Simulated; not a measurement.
# CH8BFNSi: results and run times by method

CH8BFNSi (SMILES CB[NH2+][SiH2]F) has 13 atoms, and is taken here with a charge of +1 and with spin multiplicity 1. A run at the CCSD(T)/def2-SVP level (114 basis functions) needed 17 s, on 2 threads of an AMD EPYC 7R43 (Zen 3). Every run below took under a minute.

Neighbour distances include: Si–F 1.60 Å, Si–N 1.91 Å, B–N 1.55 Å, B–C 1.53 Å. Single points, run with an electronic-structure code. Hardware for each run: 2 threads of an AMD EPYC 7R43 (Zen 3).
- MP2 (def2-TZVPP, 278 functions; 9 frozen orbitals): 9.6 s; energy −510.87196 hartree, correlation energy −0.85312 hartree
- CCSD(T) (def2-SVP, 114 functions; 9 frozen orbitals): 17 s; energy −510.39370 hartree, correlation energy −0.74965 hartree

No ratio is drawn from the two times, since the runs differ in settings.

Another geometry was used too. Neighbour distances include: Si–F 1.58 Å, Si–N 1.89 Å, B–N 1.51 Å, B–C 1.54 Å. Single point, computed with an electronic-structure code. Settings: def2-SVP (114 functions); no search from other starts. r²SCAN-D4 took 3.3 s on 2 threads of an AMD EPYC 7R43 (Zen 3). Result: energy −511.28670 hartree, HOMO–LUMO gap 6.47 eV.

The CCSD(T)/def2-SVP run was launched with `dft run input.yaml --threads 2 --pin off --max-ram 4350MiB --events-out events.jsonl --progress --plain --runs-dir runs`.

Each time is the wall time of a single run on a shared host, where other jobs can slow it. The times of the program are those of a development build of December 2026. Unless noted, its times include a search for a lower state from other starts. Results belong to these settings; their convergence is not shown here.
